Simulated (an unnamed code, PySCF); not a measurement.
# C4H9F3Si: results and run times by method

C4H9F3Si (SMILES FCCCC[SiH](F)F) has 17 atoms, and is taken here as neutral and with spin multiplicity 1. A run at the CCSD(T)/def2-SVP level (161 basis functions) took 77 s in the unnamed code, on 4 threads of an Arm Neoverse V1.

Neighbour distances include: Si–F 1.62 Å, Si–C 1.86 Å, C–F 1.39 Å, C–C 1.52 to 1.54 Å. Single points, computed with the unnamed code. Hardware for each run: 4 threads of an Arm Neoverse V1.

| Method | Basis | Energy (hartree) | Correlation energy (hartree) | Wall time | Notes |
| --- | --- | --- | --- | --- | --- |
| MP2 | def2-TZVPP (385 functions) | −745.87341 | −1.55687 | 18 s | 12 frozen orbitals |
| CCSD(T) | def2-SVP (161 functions) | −744.95996 | −1.30960 | 77 s | 12 frozen orbitals |

No ratio is drawn from the two times, since the runs differ in settings.

Another geometry was used too. Neighbour distances include: Si–F 1.60 Å, Si–C 1.89 Å, C–F 1.38 Å, C–C 1.52 to 1.53 Å. NMR calculation with field gradients, computed with PySCF 2.14.0 (with in-house routines). Settings: pcSseg-1 (188 functions); density fitting; PBE0. Result: mean C shielding 144.9 ppm, mean H shielding 29.21 ppm, HOMO–LUMO gap 9.68 eV.

Neighbour distances include: Si–F 1.60 Å, Si–C 1.89 Å, C–F 1.38 Å, C–C 1.52 to 1.53 Å. Single point, computed with the unnamed code. Settings: def2-SVP (161 functions); no search from other starts. r²SCAN-D4 took 2.3 s on 4 threads of an Arm Neoverse V1. Result: energy −746.29946 hartree.

The CCSD(T)/def2-SVP run was launched with `dft run input.yaml --threads 4 --pin off --max-ram 7830MiB --events-out events.jsonl --progress --plain --runs-dir runs`.

Each time is the wall time of a single run on a host shared with other jobs, which makes it rough. The unnamed code was a development build of December 2026, and later builds may differ in speed. Unless noted, its times include a search for a lower state from other starts. Results belong to these settings; their convergence is not shown here.
